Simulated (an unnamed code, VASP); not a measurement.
What r²SCAN cost for Na2TlCl3

The system is a crystal of composition Na2TlCl3. A relaxation of cell and atoms at the r²SCAN+rVV10 level (6 atoms, 6×6×4 k mesh) finished in 4.8 min in the unnamed code, on 2 threads of an AMD EPYC 7R13 (Zen 3).

Starting cell: 6 atoms, space group Cm, edges of 6.439, 6.439 and 7.513 Å, angles of 116.1°, 116.1° and 35.3°, 26.59 Å³ per atom. Relaxation of cell and atoms, computed with the unnamed code. Further output: fields on a grid. Settings: plane waves to 500 eV with PAW; a 6×6×4 k mesh; no spin polarisation. r²SCAN+rVV10 took 4.8 min on 2 threads of an AMD EPYC 7R13 (Zen 3). Result: relaxed volume 26.12 Å³/atom, gap 3.35 eV.

The cell is the same as at the start above. Single point with forces and stress, computed with VASP 6.6.1. Settings: plane waves to 500 eV with PAW (Cl, Na_pv, Tl_d); a 6×6×4 k mesh; no spin polarisation; PBEsol with 1 MPI rank on an Intel Xeon. Result: gap 3.04 eV, pressure 0.0 GPa, largest force 0.011 eV/Å.

The r²SCAN+rVV10 run was launched with:
    dft run input.yaml --threads 2 --pin off --max-ram 29491MiB --backend cpu --events-out ev --progress --plain --runs-dir out

Times are wall-clock times, each measured once on a shared host, where other jobs can slow it. The unnamed code was a development build of December 2026, and later builds may differ in speed. Gaps are read on the k mesh, which can miss the band edges. The results hold for the settings shown, and need not be converged.
